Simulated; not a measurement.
# What HF and r²SCAN cost for CH6FSiSn

CH6FSiSn has 10 atoms, and is taken here with a charge of +1 and with spin multiplicity 1. A run at the r²SCAN-D4/def2-SVP level (102 basis functions) needed 0.92 s, on 2 threads of an Intel Xeon 6975P-C (Granite Rapids).

Neighbour distances: Sn–C 2.23 Å, Si–F 1.72 Å, Si–H 1.45 Å, C–H 1.10 Å. No bond of normal length joins CH3Sn and SiH3F, which come within 2.52 Å. Single points, run with an electronic-structure code. Each one ran with 2 threads of an Intel Xeon 6975P-C (Granite Rapids).

| Method | Basis | Energy (hartree) | HOMO–LUMO gap (eV) | Wall time | Notes |
| --- | --- | --- | --- | --- | --- |
| r²SCAN-D4 | def2-SVP (102 functions) | −644.90603 | 2.68 | 0.92 s | no search from other starts; core potential |
| HF | STO-3G (52 functions) | −6387.69059 | – | 0.30 s |  |

No cost ratio is given, since the runs differ in settings.

The r²SCAN-D4/def2-SVP run was launched with `dft run input.yaml --threads 2 --pin off --max-ram 4350MiB --events-out events.jsonl --progress --plain --runs-dir runs`.

Times are wall-clock times, each measured once on a host shared with other jobs, which makes it rough. The times of the program are those of a development build of December 2026. Unless noted, its times include a search for a lower state from other starts. The results hold for the settings shown, and need not be converged.
